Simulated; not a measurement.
# CH2BCl at 6 levels of theory: results, times and hardware

CH2BCl has 5 atoms, and is taken here as neutral and with spin multiplicity 1. A run at the CCSD(T)/def2-TZVPP level (132 basis functions) finished in 13 s, on 2 threads of an Arm Neoverse N1.

Neighbour distances: C–Cl 1.73 Å, B–C 1.48 Å, Cl–H 1.32 Å, C–H 1.08 Å. Single points, run with an electronic-structure code. Settings: def2-TZVPP (132 functions). Each one ran with 2 threads of an Arm Neoverse N1.
- PBE-D4: 1.5 s; energy −523.87686 hartree
- r²SCAN-D4: 3.3 s; energy −524.07863 hartree
- B3LYP-D4: 2.0 s; energy −524.18065 hartree
- PBE0-D4: 1.8 s; energy −523.91764 hartree, HOMO–LUMO gap 3.74 eV
- ωB97M-V: 6.5 s; energy −524.10130 hartree
- CCSD(T) (7 frozen orbitals): 13 s; energy −523.50860 hartree, correlation energy −0.50205 hartree

On like hardware and at like settings, r²SCAN-D4 took about 2.2 times as long as PBE-D4, ωB97M-V about 4.3 times and CCSD(T) about 8.3 times.

The CCSD(T) run was launched with `dft run in.yaml --threads 2 --pin off --events-out ev --progress --plain --max-ram 4352MiB`.

Times are wall-clock times, each measured once on a host shared with other jobs, which makes it rough. The program was a development build of December 2026, and later builds may differ in speed. Unless noted, its times include a search for a lower state from other starts. Results belong to these settings; their convergence is not shown here.
